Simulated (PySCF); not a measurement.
# The cost of calculations on C7H6N2Se

C7H6N2Se (SMILES Cc1ccc2n[se]nc2c1) has 16 atoms, and is taken here as neutral and with spin multiplicity 1. An NMR calculation at the PBE0/pcSseg-1 level (224 basis functions) finished in 1.8 min in PySCF, on 1 thread of an Intel Xeon at 2.5 GHz. Every run below took under five minutes.

Neighbour distances: N–Se 1.78 Å, C–N 1.32 Å, C–C 1.36 to 1.50 Å, C–H 1.09 to 1.10 Å. TDDFT calculation with polarisability, computed with PySCF 2.14.0 (with in-house routines). Settings: def2-SVPD (269 functions); density fitting; continuum solvent, cyclohexane. ωB97X-D (6 singlets) took 2.4 min on 1 thread of an Intel Xeon at 2.5 GHz. Result: lowest singlet excitation 3.80 eV, HOMO–LUMO gap 7.64 eV.

The geometry is the same as above. NMR calculation, computed with PySCF 2.14.0 (with in-house routines). Settings: pcSseg-1 (224 functions); density fitting; continuum solvent, cyclohexane. PBE0 took 1.8 min on 1 thread of an Intel Xeon at 2.5 GHz. Result: mean C shielding 57.9 ppm, mean H shielding 26.00 ppm, HOMO–LUMO gap 4.38 eV.

Each time is the wall time of a single run on a shared host, where other jobs can slow it. The results hold for the settings shown, and need not be converged.
